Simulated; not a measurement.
# The cost of calculations on LiCl2

LiCl2 has 3 atoms, and is taken here with a charge of −1 and with spin multiplicity 1. A run at the CCSD(T)/def2-TZVPPD level (124 basis functions) finished in 1.6 s, on 4 threads of an Arm Neoverse V1, building on an earlier run. Every run below took under ten seconds.

Neighbour distances: Li–Cl 2.16 Å. Single points, run with an electronic-structure code. Settings: no search from other starts; started from an earlier run. Each one ran with 4 threads of an Arm Neoverse V1.

| Method | Basis | Energy (hartree) | Correlation energy (hartree) | HOMO–LUMO gap (eV) | Wall time | Notes |
| --- | --- | --- | --- | --- | --- | --- |
| PBE-D4 | def2-TZVPD (109 functions) | −927.77825 | – | 4.83 | 0.55 s |  |
| revPBE-D4 | def2-TZVPD (109 functions) | −928.01017 | – | 4.75 | 0.60 s |  |
| r²SCAN-D4 | def2-TZVPD (109 functions) | −928.11288 | – | 5.68 | 1.2 s |  |
| HF | def2-TZVPD (109 functions) | −926.69519 | – | 10.54 | 0.30 s |  |
| CAM-B3LYP-D4 | def2-TZVPD (109 functions) | −928.20523 | – | 8.41 | 0.70 s |  |
| HSE06-D4 | def2-TZVPD (109 functions) | −927.84033 | – | 5.91 | 0.70 s |  |
| ωB97M-V | def2-TZVPD (109 functions) | −928.12824 | – | 9.22 | 1.8 s |  |
| MP2 | def2-TZVPD (109 functions) | −927.12639 | −0.43119 | – | 0.35 s | 10 frozen orbitals |
| RPA@PBE | def2-TZVPD (109 functions) | −927.39446 | −0.72164 | – | 0.95 s | 10 frozen orbitals |
| CCSD(T) | def2-TZVPPD (124 functions) | −927.18966 | −0.49373 | – | 1.6 s | 10 frozen orbitals |

No ratio to PBE-D4/def2-TZVPD is drawn for the higher levels, because of different settings or a start from an earlier run.

The CCSD(T)/def2-TZVPPD run was launched with `dft run in.yaml --threads 4 --pin off --events-out ev --progress --plain --max-ram 3916MiB`.

Times are wall-clock times, each measured once on a shared host, where other jobs can slow it. The times of the program are those of a development build of December 2026. The results hold for the settings shown, and need not be converged.
